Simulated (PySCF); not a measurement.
# How long does PBE0 take for C7H4O3?

C7H4O3 (SMILES O=CC1=CC(=O)C(=O)C=C1) has 14 atoms, and is taken here as neutral and with spin multiplicity 1. An NMR calculation at the PBE0/pcSseg-1 level (190 basis functions) took 41 s in PySCF, on 1 thread of an Arm Neoverse V1. Every run below took under a minute.

Neighbour distances: C–O 1.20 to 1.21 Å, C–C 1.34 to 1.54 Å, C–H 1.08 to 1.11 Å. NMR calculations with field gradients, run with PySCF 2.14.0 (with in-house routines). Settings: density fitting. Each run used 1 thread of an Arm Neoverse V1.

| Method | Basis | Mean C shielding (ppm) | Mean H shielding (ppm) | HOMO–LUMO gap (eV) | Wall time | Notes |
| --- | --- | --- | --- | --- | --- | --- |
| BP86 | pcSseg-1 (190 functions) | 23.4 | 24.30 | 0.97 | 46 s | also a triplet excitation |
| LC-ωPBE | MINI (54 functions) | 106.8 | 21.16 | 7.95 | 12 s |  |
| PBE0 | pcSseg-1 (190 functions) | 25.1 | 24.06 | 3.40 | 41 s | also a triplet excitation and fields on a grid |

No ratio to BP86/pcSseg-1 is drawn for LC-ωPBE/MINI or PBE0/pcSseg-1, since the runs differ in settings.

Each time is the wall time of a single run on a host shared with other jobs, which makes it rough. Results belong to these settings; their convergence is not shown here.
